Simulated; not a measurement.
# Timings for Ni16NH3: PBE, r²SCAN and more

The system is a slab of composition Ni16NH3. A run at the r²SCAN level (20 atoms, 7×7×1 k mesh) finished in 70 s, on one NVIDIA H100 GPU and 2 threads of an AMD EPYC 7R13 (Zen 3). Every run below took under five minutes.

Cell: 20 atoms, edges of 4.978, 4.978 and 22.597 Å, angles of 90°, 90° and 60°. Single points with forces, run with an electronic-structure code. Settings: a 7×7×1 k mesh; spin-polarised. Each one ran with one NVIDIA H100 GPU and 2 threads of an AMD EPYC 7R13 (Zen 3).
- LDA (plane waves to 420 eV with PAW): 95 s; no gap, largest force 0.703 eV/Å, net moment 10.06 μB
- PBE (plane waves to 420 eV with PAW): 21 s; no gap, largest force 0.376 eV/Å, net moment 10.79 μB
- r²SCAN (plane waves to 500 eV with PAW): 70 s; no gap, largest force 0.409 eV/Å, net moment 12.81 μB

No ratio to PBE is drawn for r²SCAN, since the runs differ in settings.

Times are wall-clock times, each measured once on a host shared with other jobs, which makes it rough. Other jobs may have used the GPU too. The program was a development build of December 2026, and later builds may differ in speed. Results belong to these settings; their convergence is not shown here.
